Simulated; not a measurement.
# Al2Sb2: results and run times by method

Al2Sb2 has 4 atoms, and is taken here as neutral and with spin multiplicity 3, which need not be its ground state. A run at the PBE0-D4/def2-TZVP level (174 basis functions) took 7.0 s, on 4 threads of an Arm Neoverse V2.

Neighbour distances: Sb–Sb 2.68 Å, Al–Sb 2.67 to 3.20 Å, Al–Al 2.65 Å. Single points, computed with an electronic-structure code. Settings: def2-TZVP (174 functions); unrestricted; no search from other starts; core potential. Each one ran with 4 threads of an Arm Neoverse V2.
- PBE-D4 (started from an earlier run): 3.7 s; energy −965.15544 hartree
- r²SCAN-D4 (started from an earlier run): 11 s; energy −965.54783 hartree
- PBE0-D4: 7.0 s; energy −965.20726 hartree

No ratio to PBE-D4 is drawn for r²SCAN-D4 or PBE0-D4, because of different settings or a start from an earlier run.

The PBE0-D4 run was launched with `dft run in.yaml --threads 4 --pin off --events-out ev --progress --plain --max-ram 4787MiB`.

Times are wall-clock times, each measured once on a host shared with other jobs, which makes it rough. The times of the program are those of a development build of December 2026. Results belong to these settings; their convergence is not shown here.
